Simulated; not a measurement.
# How long does r²SCAN take for Ce3Hg?

The system is a crystal of composition Ce3Hg. A run at the r²SCAN level (4 atoms, 12×12×12 k mesh) needed 24 min, on 1 thread of an Arm Neoverse V2.

Cell: 4 atoms, space group I4/mmm, edges of 5.940 Å, angles of 132.7°, 132.7° and 69.1°, 27.77 Å³ per atom. Single points with forces, stress and populations, run with an electronic-structure code. Settings: spin-polarised.

| Method | Basis | k mesh | Gap (eV) | Pressure (GPa) | Net moment (μB) | Wall time | Hardware | Notes |
| --- | --- | --- | --- | --- | --- | --- | --- | --- |
| PBE+U | PAW, 420 eV | 4×4×4 | none | 6.8 | 1.27 | 18 s | 4 threads, Arm Neoverse V2 | U = 5 eV on Ce |
| r²SCAN | PAW, 500 eV | 12×12×12 | none | −0.1 | 4.11 | 24 min | 1 thread, Arm Neoverse V2 | also analysis of states |

No cost ratio is given, since the runs differ in hardware and settings.

The r²SCAN run was launched with `dft run input.yaml --threads 1 --pin off --max-ram 3072MiB --backend cpu --events-out ev --progress --plain --runs-dir out`.

Each time is the wall time of a single run on a host shared with other jobs, which makes it rough. The program was a development build of December 2026, and later builds may differ in speed. With spin, its times can include a search for a lower state. The 4×4×4 mesh is coarse, and a denser one would cost more. Some runs may not have reached the lowest state. Results belong to these settings; their convergence is not shown here.
